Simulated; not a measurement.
# Timings for B16N15H: PBE, HSE06 and more

The system is a supercell of composition B16N15H with a charge of −1 per cell. A run at the HSE06 level (32 atoms, 1×1×1 shifted k mesh) took 22 s, on one NVIDIA H100 GPU and 2 threads of an AMD EPYC 7R13 (Zen 3), building on an earlier run. Every run below took under a minute.

Cell: 32 atoms, edges of 6.277 Å, angles of 109.5°, 5.95 Å³ per atom. Single points with forces, computed with an electronic-structure code. Settings: a 1×1×1 shifted k mesh; spin-polarised; total moment held. Each one ran with one NVIDIA H100 GPU and 2 threads of an AMD EPYC 7R13 (Zen 3).

| Method | Basis | Gap (eV) | Largest force (eV/Å) | Net moment (μB) | Wall time | Notes |
| --- | --- | --- | --- | --- | --- | --- |
| PBE | PAW (an earlier set), 550 eV | 1.25 | 0.016 | 1.00 | 9.4 s |  |
| r²SCAN | PAW (an earlier set), 500 eV | 2.01 | 0.357 | 1.00 | 12 s |  |
| HSE06 | PAW (an earlier set), 420 eV | 2.55 | 0.250 | 1.00 | 22 s | started from an earlier run; also populations, field gradients and analysis of states |

No ratio to PBE is drawn for r²SCAN or HSE06, since the runs differ in settings. At one k point in this cell, the results of HSE06 may be off.

Each time is the wall time of a single run on a host shared with other jobs, which makes it rough. Other jobs may have used the GPU too. The times of the program are those of a development build of December 2026. With spin, its times can include a search for a lower state. Gaps lie between the cell's highest filled and lowest empty level on the k mesh. The 1×1×1 mesh is coarse, and a denser one would cost more. The results hold for the settings shown, and need not be converged.
